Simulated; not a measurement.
# Mg2S at 12 levels of theory: results, times and hardware

Mg2S has 3 atoms, and is taken here with a charge of +1 and with spin multiplicity 4, which need not be its ground state. A run at the CCSD(T)/def2-TZVPP level (106 basis functions) took 6.0 s, on 4 threads of an Arm Neoverse V1, building on an earlier run. Every run below took under ten seconds.

Neighbour distances: Mg–S 2.51 Å. Single points, run with an electronic-structure code. Settings: unrestricted. Hardware for each run: 4 threads of an Arm Neoverse V1.

| Method | Basis | Energy (hartree) | Correlation energy (hartree) | Wall time | Notes |
| --- | --- | --- | --- | --- | --- |
| LDA | def2-TZVP (101 functions) | −794.82842 | – | 0.50 s | no search from other starts; started from an earlier run |
| PBE-D4 | def2-TZVP (101 functions) | −797.68640 | – | 1.0 s | no search from other starts; started from an earlier run |
| B97M-V | def2-TZVP (101 functions) | −797.90637 | – | 4.1 s | no search from other starts; started from an earlier run |
| r²SCAN-D4 | def2-TZVP (101 functions) | −798.02580 | – | 2.5 s | no search from other starts; started from an earlier run |
| HF | STO-3G (27 functions) | −787.28087 | – | 0.10 s | no search from other starts |
| BHLYP-D4 | def2-TZVP (101 functions) | −798.11863 | – | 2.3 s | no search from other starts; started from an earlier run |
| CAM-B3LYP-D4 | def2-TZVP (101 functions) | −798.11360 | – | 2.4 s | no search from other starts; started from an earlier run |
| PBE0-D4 | def2-TZVP (101 functions) | −797.75785 | – | 1.8 s | started from an earlier run |
| PBE-QIDH | def2-TZVP (101 functions) | −797.59633 | – | 1.8 s | 7 frozen orbitals; no search from other starts; started from an earlier run |
| MP2 | def2-TZVP (101 functions) | −797.06311 | −0.48030 | 0.55 s | 7 frozen orbitals; no search from other starts; started from an earlier run |
| RPA@PBE | def2-TZVP (101 functions) | −797.35515 | −0.79866 | 1.4 s | 7 frozen orbitals; no search from other starts; started from an earlier run |
| CCSD(T) | def2-TZVPP (106 functions) | −797.10949 | −0.52661 | 6.0 s | 7 frozen orbitals; no search from other starts; started from an earlier run |

No ratio to PBE-D4/def2-TZVP is drawn for the higher levels, because of different settings or a start from an earlier run.

The CCSD(T)/def2-TZVPP run was launched with `dft run in.yaml --threads 4 --pin off --events-out ev --progress --plain --max-ram 3916MiB`.

Each time is the wall time of a single run on a host shared with other jobs, which makes it rough. The program was a development build of December 2026, and later builds may differ in speed. Unless noted, its times include a search for a lower state from other starts. Results belong to these settings; their convergence is not shown here.
